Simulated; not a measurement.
What PBE and PBE0 cost for Mn2Sb

The system is a crystal of composition Mn2Sb. A run at the PBE0-D4 level (6 atoms, 4×4×4 k mesh) finished in 5.3 min, on 4 threads of an Arm Neoverse V1.

Starting cell: 6 atoms, space group P4/nmm, edges of 4.078, 4.078 and 6.557 Å, angles of 90°, 18.17 Å³ per atom. Relaxations of cell and atoms, run with an electronic-structure code.

Method  Basis        k mesh   Relaxed volume (Å³/atom)  Gap (eV)  Net moment (μB)  Wall time  Hardware                    Notes
PBE     PAW, 420 eV  10×10×6  15.04                     none      –                10 min     1 thread, Arm Neoverse N1   no spin polarisation
PBEsol  PAW, 420 eV  6×6×4    15.36                     none      3.58             8.2 min    1 thread, Arm Neoverse V1   spin-polarised; also populations
r²SCAN  PAW, 500 eV  4×4×4    18.57                     none      15.38            77 s       4 threads, Arm Neoverse V1  spin-polarised; also populations

No ratio to PBE is drawn for r²SCAN, since the runs differ in hardware and settings.

Another cell: 6 atoms, space group P4/nmm, edges of 4.042, 4.042 and 6.673 Å, angles of 90°, 18.17 Å³ per atom. Single points with forces, stress, populations and fields on a grid, run with an electronic-structure code. Settings: plane waves to 420 eV with PAW; a 4×4×4 k mesh; spin-polarised. Each one ran with 4 threads of an Arm Neoverse V1.

Method   Gap (eV)  Pressure (GPa)  Largest force (eV/Å)  Net moment (μB)  Wall time  Notes
PBE      none      −3.6            0.048                 13.18            6.6 s      started from an earlier run
PBE0-D4  none      2.9             0.834                 15.81            5.3 min    also DOS

No ratio is drawn from the two times, since the runs differ in settings.

The PBE0-D4 run was launched with:
    dft run input.yaml --threads 4 --pin off --max-ram 8192MiB --backend cpu --events-out ev --progress --plain --runs-dir out

Each time is the wall time of a single run on a host shared with other jobs, which makes it rough. The times of the program are those of a development build of December 2026. With spin, its times can include a search for a lower state. Some runs may not have reached the lowest state. The results hold for the settings shown, and need not be converged.
